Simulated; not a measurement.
How long does r²SCAN take for Co4Ge?

The system is a crystal of composition Co4Ge. A run at the r²SCAN level (5 atoms, 12×12×12 k mesh) finished in 4.3 min, on 2 threads of an Arm Neoverse V2. Every run below took under five minutes.

Cell: 5 atoms, space group R-3m, edges of 9.978 Å, angles of 15.1°, 11.77 Å³ per atom. Single points with forces, stress and bands on a path, run with an electronic-structure code. Settings: a 12×12×12 k mesh; spin-polarised. Each run used 2 threads of an Arm Neoverse V2.

Method  Basis        Gap (eV)  Pressure (GPa)  Largest force (eV/Å)  Net moment (μB)  Wall time  Notes
BLYP    PAW, 420 eV  none      9.0             0.098                 5.82             94 s
PBE     PAW, 420 eV  none      −0.1            0.083                 5.91             92 s
r²SCAN  PAW, 500 eV  none      −1.5            0.225                 7.20             4.3 min    also fields on a grid

No ratio to PBE is drawn for r²SCAN, since the runs differ in settings.

The r²SCAN run was launched with:
    dft run input.yaml --threads 2 --pin off --max-ram 5632MiB --backend cpu --events-out ev --progress --plain --runs-dir out

Times are wall-clock times, each measured once on a shared host, where other jobs can slow it. The program was a development build of December 2026, and later builds may differ in speed. With spin, its times can include a search for a lower state. Some runs may not have reached the lowest state. The results hold for the settings shown, and need not be converged.
